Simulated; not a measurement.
# What PBE and PBE0 cost for Pb4S4

Pb4S4 has 8 atoms, and is taken here as neutral and with spin multiplicity 1. A run at the PBE0-D4/def2-TZVPD level (408 basis functions) needed 42 s, on 4 threads of an Arm Neoverse V1. Every run below took under a minute.

Neighbour distances: Pb–Pb 3.26 Å, Pb–S 2.62 to 2.77 Å. Single points, computed with an electronic-structure code. Settings: def2-TZVPD (408 functions); no search from other starts; core potential. Each one ran with 4 threads of an Arm Neoverse V1.

| Method | Energy (hartree) | HOMO–LUMO gap (eV) | Wall time | Notes |
| --- | --- | --- | --- | --- |
| PBE-D4 | −2364.16998 | 0.95 | 15 s | started from an earlier run |
| PBE0-D4 | −2364.14057 | 2.26 | 42 s |  |
| r²SCAN0-D4 | −2364.67075 | 2.38 | 55 s | started from an earlier run |

No ratio to PBE-D4 is drawn for PBE0-D4 or r²SCAN0-D4, because of different settings or a start from an earlier run.

The PBE0-D4 run was launched with `dft run in.yaml --threads 4 --pin off --events-out ev --progress --plain --max-ram 6963MiB`.

Each time is the wall time of a single run on a host shared with other jobs, which makes it rough. The program was a development build of December 2026, and later builds may differ in speed. Results belong to these settings; their convergence is not shown here.
